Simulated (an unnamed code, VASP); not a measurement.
# Timings for ScBi: PBE, HSE06 and more

The system is a crystal of composition ScBi. A run at the HSE06 level (2 atoms, 6×6×6 k mesh) took 57 s in the unnamed code, on 2 threads of an Arm Neoverse N1.

Cell: 2 atoms, space group Pm-3m, edges of 3.725 Å, angles of 90°, 25.85 Å³ per atom. Single points with forces and stress, computed with the unnamed code. Settings: no spin polarisation. Each one ran with 2 threads of an Arm Neoverse N1.
- PBE (plane waves to 420 eV with PAW; 10×10×10 mesh): 2.4 s; no gap, pressure 0.0 GPa
- r²SCAN (plane waves to 500 eV with PAW; 10×10×10 mesh; also populations and fields on a grid): 8.7 s; no gap, pressure −0.6 GPa
- HSE06 (plane waves to 420 eV with PAW; 6×6×6 mesh; also populations and fields on a grid): 57 s; no gap, pressure −0.5 GPa

No ratio to PBE is drawn for r²SCAN or HSE06, since the runs differ in settings.

Starting cell: 2 atoms, space group Pm-3m, edges of 3.727 Å, angles of 90°, 25.89 Å³ per atom. Relaxation of cell and atoms, run with VASP 6.6.1. Settings: plane waves to 550 eV with PAW (Bi_d, Sc_sv); a 6×6×6 k mesh; no spin polarisation; r²SCAN. Result: relaxed volume 25.70 Å³/atom, no gap.

r²SCAN includes a first relaxation with PBE.

The HSE06 run was launched with `dft run input.yaml --threads 2 --pin off --max-ram 2662MiB --backend cpu --events-out ev --progress --plain --runs-dir out`.

Times are wall-clock times, each measured once on a shared host, where other jobs can slow it. The times of the unnamed code are those of a development build of December 2026. Results belong to these settings; their convergence is not shown here.
